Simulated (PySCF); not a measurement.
# The cost of calculations on C6H13GaO

C6H13GaO (SMILES CC[O][Ga]1[CH2]CC[CH2]1) has 21 atoms, and is taken here as neutral and with spin multiplicity 1. An NMR calculation at the PBE0/pcSseg-1 level (225 basis functions) took 45 s in PySCF, on 1 thread of an Arm Neoverse V1.

Neighbour distances include: Ga–O 1.78 Å, Ga–C 1.98 Å, C–O 1.40 Å, C–C 1.52 to 1.54 Å. NMR calculations, computed with PySCF 2.14.0 (with in-house routines). Settings: pcSseg-1 (225 functions); density fitting. Each run used 1 thread of an Arm Neoverse V1.

| Method | Mean C shielding (ppm) | Mean H shielding (ppm) | HOMO–LUMO gap (eV) | Wall time | Notes |
| --- | --- | --- | --- | --- | --- |
| PBE | 149.7 | 29.57 | 4.48 | 62 s |  |
| PBE0 | 156.4 | 29.76 | 6.48 | 45 s | also field gradients |

No cost ratio is given, since the runs differ in settings.

Times are wall-clock times, each measured once on a shared host, where other jobs can slow it. Results belong to these settings; their convergence is not shown here.
